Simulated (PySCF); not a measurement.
# The cost of calculations on BH2SeF

The system is BH2SeF in a periodic box. A run at the G₀W₀@PBE0 level (5 atoms, 1×1×1 k mesh) took 16 s in PySCF, on 2 threads of an Intel Xeon at 2.7 GHz, building on an earlier run. Every run below took under a minute.

Cell: 5 atoms, edges of 12.000, 13.000 and 11.000 Å, angles of 90°. Single points, computed with PySCF 2.14.0. Settings: Gaussian basis def2-svp (all-electron); a 1×1×1 k mesh; no spin polarisation; integrals read from an earlier run. Hardware for each run: 2 threads of an Intel Xeon at 2.7 GHz.
- RPA@PBE (11 frozen bands; time includes a second solve with a finite-size correction): 27 s; correlation energy −4.110 eV/atom
- G₀W₀@PBE0 (11 frozen bands): 16 s; gap 10.78 eV

No cost ratio is given, because of a start from an earlier run. The 10.78 eV of G₀W₀@PBE0 is a quasiparticle gap; its starting point has 7.05 eV.

The G₀W₀@PBE0 run was launched with `OMP_NUM_THREADS=2 python -u run.py > log`.

Each time is the wall time of a single run on a host shared with other jobs, which makes it rough. Gaps lie between the cell's highest filled and lowest empty level on the k mesh. The results hold for the settings shown, and need not be converged.
